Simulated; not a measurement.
# BSiH6S at 6 levels of theory: results, times and hardware

BSiH6S (SMILES [SiH3]B[SH2+]) has 9 atoms, and is taken here with a charge of +1 and with spin multiplicity 1. A run at the CCSD(T)/def2-TZVPP level (199 basis functions) took 43 s, on 2 threads of an Arm Neoverse V1. Every run below took under a minute.

Neighbour distances include: B–S 1.88 Å, B–Si 2.02 Å, S–H 1.35 Å, Si–H 1.48 to 1.49 Å. Single points, computed with an electronic-structure code. Settings: def2-TZVPP (199 functions). Each run used 2 threads of an Arm Neoverse V1.

| Method | Energy (hartree) | Correlation energy (hartree) | HOMO–LUMO gap (eV) | Wall time | Notes |
| --- | --- | --- | --- | --- | --- |
| PBE-D4 | −715.47975 | – | – | 2.3 s |  |
| r²SCAN-D4 | −715.77684 | – | – | 4.7 s |  |
| B3LYP-D4 | −715.91081 | – | – | 3.0 s |  |
| PBE0-D4 | −715.55279 | – | 5.82 | 3.2 s |  |
| ωB97M-V | −715.77292 | – | – | 10 s |  |
| CCSD(T) | −714.85681 | −0.47431 | – | 43 s | 11 frozen orbitals |

On like hardware and at like settings, r²SCAN-D4 took about 2.0 times as long as PBE-D4, ωB97M-V about 4.3 times and CCSD(T) about 18 times.

The CCSD(T) run was launched with `dft run in.yaml --threads 2 --pin off --events-out ev --progress --plain --max-ram 4352MiB`.

Times are wall-clock times, each measured once on a host shared with other jobs, which makes it rough. The program was a development build of December 2026, and later builds may differ in speed. Unless noted, its times include a search for a lower state from other starts. Results belong to these settings; their convergence is not shown here.
